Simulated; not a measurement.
# BNH4ClF: results and run times by method

BNH4ClF has 8 atoms, and is taken here as neutral and with spin multiplicity 1. A geometry optimisation at the B3LYP-D4/def2-SVP level (80 basis functions) needed 59 s, on 1 thread of an Intel Xeon Platinum 8375C (Ice Lake). Every run below took under five minutes.

Neighbour distances at the start include: B–Cl 1.83 Å, B–F 1.33 Å, B–N 1.39 Å, N–H 1.01 Å. No bond of normal length joins BNH2ClF and H2, which come within 2.40 Å. Geometry optimisation, computed with an electronic-structure code. Settings: def2-SVP (80 functions). B3LYP-D4 took 59 s on 1 thread of an Intel Xeon Platinum 8375C (Ice Lake). Result: energy −641.92109 hartree, dipole 2.94 D.

Neighbour distances at the start include: B–Cl 1.84 Å, B–F 1.34 Å, B–N 1.40 Å, N–H 1.02 Å. No bond of normal length joins BNH2ClF and H2, which come within 2.40 Å. Geometry optimisation, run with an electronic-structure code. Settings: def2-SVP (80 functions). BLYP-D4 took 81 s on 1 thread of an Arm Neoverse V1. Result: energy −641.84736 hartree, dipole 2.82 D.

The B3LYP-D4 run was launched with `dft run input.yaml --threads 1 --pin off --max-ram 2048MiB --backend cpu --events-out ev --progress --plain --runs-dir out`.

Times are wall-clock times, each measured once on a shared host, where other jobs can slow it. The times of the program are those of a development build of December 2026. Unless noted, its times include a search for a lower state from other starts. The results hold for the settings shown, and need not be converged.
